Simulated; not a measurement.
# How long does CCSD(T) take for Al2BSiH5?

Al2BSiH5 (SMILES [AlH2][Al]1[BH][SiH2]1) has 9 atoms, and is taken here as neutral and with spin multiplicity 1. A run at the CCSD(T)/def2-TZVPP level (227 basis functions) needed 37 s, on 2 threads of an Intel Xeon at 2.3 GHz.

Neighbour distances include: Al–Si 2.45 Å, Al–Al 2.59 Å, B–Si 1.85 Å, Al–B 2.02 Å. Single points, computed with an electronic-structure code. Settings: def2-TZVPP (227 functions). Each one ran with 2 threads of an Intel Xeon at 2.3 GHz.
- PBE-D4: 2.6 s; energy −801.68728 hartree
- r²SCAN-D4: 4.3 s; energy −802.04970 hartree
- B3LYP-D4: 3.7 s; energy −802.23164 hartree
- PBE0-D4: 4.0 s; energy −801.76557 hartree, HOMO–LUMO gap 3.44 eV
- ωB97M-V: 9.5 s; energy −802.06069 hartree
- CCSD(T) (16 frozen orbitals): 37 s; energy −800.74929 hartree, correlation energy −0.46035 hartree

With matching settings and hardware, r²SCAN-D4 took about 1.6 times as long as PBE-D4, ωB97M-V about 3.7 times and CCSD(T) about 14 times.

The CCSD(T) run was launched with `dft run in.yaml --threads 2 --pin off --events-out ev --progress --plain --max-ram 4352MiB`.

Each time is the wall time of a single run on a shared host, where other jobs can slow it. The times of the program are those of a development build of December 2026. Unless noted, its times include a search for a lower state from other starts. The results hold for the settings shown, and need not be converged.
